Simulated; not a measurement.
# Timings for C2H6BI: PBE, PBE0 and more

C2H6BI has 10 atoms, and is taken here with a charge of −1 and with spin multiplicity 2. A run at the PBE0-D4/def2-TZVPD level (224 basis functions) needed 16 s, on 4 threads of an Intel Xeon Platinum 8488C (Sapphire Rapids), building on an earlier run. Every run below took under a minute.

Neighbour distances: B–I 2.16 Å, B–C 1.56 Å, C–H 1.10 to 1.11 Å. Single points, run with an electronic-structure code. Settings: def2-TZVPD (224 functions); unrestricted; no search from other starts; core potential; started from an earlier run. Hardware for each run: 4 threads of an Intel Xeon Platinum 8488C (Sapphire Rapids).

| Method | Energy (hartree) | Wall time |
| --- | --- | --- |
| PBE-D4 | −402.28520 | 4.6 s |
| r²SCAN-D4 | −402.49734 | 6.0 s |
| PBE0-D4 | −402.32934 | 16 s |

No ratio to PBE-D4 is drawn for r²SCAN-D4 or PBE0-D4, because of a start from an earlier run. The highest filled level lies above zero in at least one run, where the extra charge is then held only by the finite basis.

The PBE0-D4 run was launched with `dft run in.yaml --threads 4 --pin off --events-out ev --progress --plain --max-ram 3916MiB`.

Each time is the wall time of a single run on a shared host, where other jobs can slow it. The times of the program are those of a development build of December 2026. Results belong to these settings; their convergence is not shown here.
